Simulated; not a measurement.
# Au4 at 6 levels of theory: results, times and hardware

Au4 has 4 atoms, and is taken here with a charge of +1 and with spin multiplicity 2. A run at the MP2/def2-TZVP level (160 basis functions) needed 4.8 s, on 4 threads of an Arm Neoverse V1, building on an earlier run. Every run below took under a minute.

Neighbour distances: Au–Au 2.64 to 2.69 Å. Single points, run with an electronic-structure code. Settings: def2-TZVP (160 functions); unrestricted; no search from other starts; core potential; started from an earlier run. Each run used 4 threads of an Arm Neoverse V1.
- PBE-D4 (also forces): 6.0 s; energy −542.90499 hartree
- revPBE-D4: 5.5 s; energy −543.09092 hartree
- r²SCAN-D4: 11 s; energy −542.96260 hartree
- PBE0-D4: 7.5 s; energy −542.71671 hartree
- B2PLYP (no frozen orbitals): 11 s; energy −541.94656 hartree
- MP2 (no frozen orbitals): 4.8 s; energy −540.66007 hartree, correlation energy −1.65004 hartree

No ratio to PBE-D4 is drawn for the higher levels, since the runs differ in settings.

The MP2 run was launched with `dft run in.yaml --threads 4 --pin off --events-out ev --progress --plain --max-ram 3916MiB`.

Each time is the wall time of a single run on a shared host, where other jobs can slow it. The times of the program are those of a development build of December 2026. The results hold for the settings shown, and need not be converged.
